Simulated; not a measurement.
# How long does CCSD(T) take for C3H9FGe2?

C3H9FGe2 (SMILES FC1[CH2][GeH2][GeH2][CH2]1) has 15 atoms, and is taken here as neutral and with spin multiplicity 1. A run at the CCSD(T)/def2-SVP level (165 basis functions) finished in 1.9 min, on 2 threads of an Intel Xeon at 2.7 GHz.

Neighbour distances include: Ge–Ge 2.41 Å, Ge–C 1.99 Å, C–F 1.41 Å, C–C 1.52 Å. Single points, run with an electronic-structure code. Hardware for each run: 2 threads of an Intel Xeon at 2.7 GHz.

| Method | Basis | Energy (hartree) | Correlation energy (hartree) | Wall time | Notes |
| --- | --- | --- | --- | --- | --- |
| MP2 | def2-TZVPP (346 functions) | −4370.38738 | −1.28348 | 27 s | 22 frozen orbitals |
| CCSD(T) | def2-SVP (165 functions) | −4369.47110 | −1.14778 | 1.9 min | 22 frozen orbitals |

No ratio is drawn from the two times, since the runs differ in settings.

Another geometry was used too. Neighbour distances include: Ge–Ge 2.39 Å, Ge–C 1.98 Å, C–F 1.39 Å, C–C 1.52 Å. Single point, computed with an electronic-structure code. Settings: def2-SVP (165 functions); no search from other starts. r²SCAN-D4 took 3.6 s on 2 threads of an Intel Xeon at 2.7 GHz. Result: energy −4372.77639 hartree.

The CCSD(T)/def2-SVP run was launched with `dft run input.yaml --threads 2 --pin off --max-ram 5220MiB --events-out events.jsonl --progress --plain --runs-dir runs`.

Times are wall-clock times, each measured once on a host shared with other jobs, which makes it rough. The program was a development build of December 2026, and later builds may differ in speed. Unless noted, its times include a search for a lower state from other starts. The results hold for the settings shown, and need not be converged.
